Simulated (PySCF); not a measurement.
# SmB3H14O at 2 levels of theory: results, times and hardware

SmB3H14O has 19 atoms, and is taken here with a charge of −1 and with spin multiplicity 1. A run at the ωB97X level (157 basis functions) took 22 s in PySCF, on 4 threads of an Arm Neoverse V1, building on an earlier run. Every run below took under a minute.

Neighbour distances include: Sm–O 2.66 Å, Sm–B 2.74 to 2.76 Å, Sm–H 2.56 to 2.62 Å, O–H 0.97 Å. Single points with forces, run with PySCF 2.14.0. Settings: Sm lcecp-0-SVP with ECP52, B def2-SVP, H def2-SVP, O def2-SVP (157 functions); density fitting; 6 f electrons in the core, outside the multiplicity; started from an earlier run. Each one ran with 4 threads of an Arm Neoverse V1.

| Method | Energy (hartree) | HOMO–LUMO gap (eV) | Wall time |
| --- | --- | --- | --- |
| revPBE | −187.02773 | 5.12 | 18 s |
| ωB97X | −187.03205 | 11.10 | 22 s |

No ratio is drawn from the two times, because of a start from an earlier run.

The ωB97X run was launched with `OMP_NUM_THREADS=4 python run.py`.

Each time is the wall time of a single run on a shared host, where other jobs can slow it. The results hold for the settings shown, and need not be converged.
